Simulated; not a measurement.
# Timings for C2CuF2N2: PBE, PBE0 and more

C2CuF2N2 has 7 atoms, and is taken here with a charge of −1 and with spin multiplicity 1. A run at the PBE0-D4/def2-TZVPD level (276 basis functions) took 10 s, on 4 threads of an Arm Neoverse N1. Every run below took under a minute.

Neighbour distances: Cu–F 1.94 Å, Cu–C 2.04 Å, C–N 1.17 Å. Single points, run with an electronic-structure code. Settings: def2-TZVPD (276 functions); no search from other starts. Each one ran with 4 threads of an Arm Neoverse N1.

| Method | Energy (hartree) | HOMO–LUMO gap (eV) | Wall time | Notes |
| --- | --- | --- | --- | --- |
| PBE-D4 | −2025.49952 | 0.74 | 5.0 s | started from an earlier run |
| PBE0-D4 | −2025.43981 | 3.27 | 10 s |  |
| r²SCANh-D4 | −2025.87084 | 2.00 | 14 s | started from an earlier run |

No ratio to PBE-D4 is drawn for PBE0-D4 or r²SCANh-D4, because of different settings or a start from an earlier run.

The PBE0-D4 run was launched with `dft run in.yaml --threads 4 --pin off --events-out ev --progress --plain --max-ram 8704MiB`.

Times are wall-clock times, each measured once on a shared host, where other jobs can slow it. The program was a development build of December 2026, and later builds may differ in speed. The results hold for the settings shown, and need not be converged.
